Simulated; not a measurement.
# What PBE and HSE06 cost for Hf7AlO16

The system is a supercell of composition Hf7AlO16 with a charge of −1 per cell. A run at the HSE06 level (24 atoms, 1×1×1 shifted k mesh) finished in 13 s, on 8 threads of an Intel Xeon 6975P-C (Granite Rapids), building on an earlier run.

Cell: 24 atoms, edges of 7.192, 7.352 and 7.330 Å, angles of 58.7°, 60.8° and 60.5°, 11.41 Å³ per atom. Single points with forces, computed with an electronic-structure code. Settings: a 1×1×1 shifted k mesh; no spin polarisation. Hardware for each run: 8 threads of an Intel Xeon 6975P-C (Granite Rapids).

| Method | Basis | Gap (eV) | Largest force (eV/Å) | Wall time | Notes |
| --- | --- | --- | --- | --- | --- |
| PBE | PAW (an earlier set), 550 eV | 4.59 | 0.038 | 2.1 s |  |
| r²SCAN | PAW (an earlier set), 500 eV | 5.08 | 0.152 | 2.8 s |  |
| HSE06 | PAW (an earlier set), 420 eV | 6.29 | 0.237 | 13 s | started from an earlier run; also populations and analysis of states |

No ratio to PBE is drawn for r²SCAN or HSE06, since the runs differ in settings.

The HSE06 run was launched with `dft run input.yaml --threads 8 --pin off --max-ram 18841MiB --backend cpu --events-out ev --progress --plain --runs-dir out`.

Each time is the wall time of a single run on a host shared with other jobs, which makes it rough. The program was a development build of December 2026, and later builds may differ in speed. Gaps lie between the cell's highest filled and lowest empty level on the k mesh. The 1×1×1 mesh is coarse, and a denser one would cost more. Results belong to these settings; their convergence is not shown here.
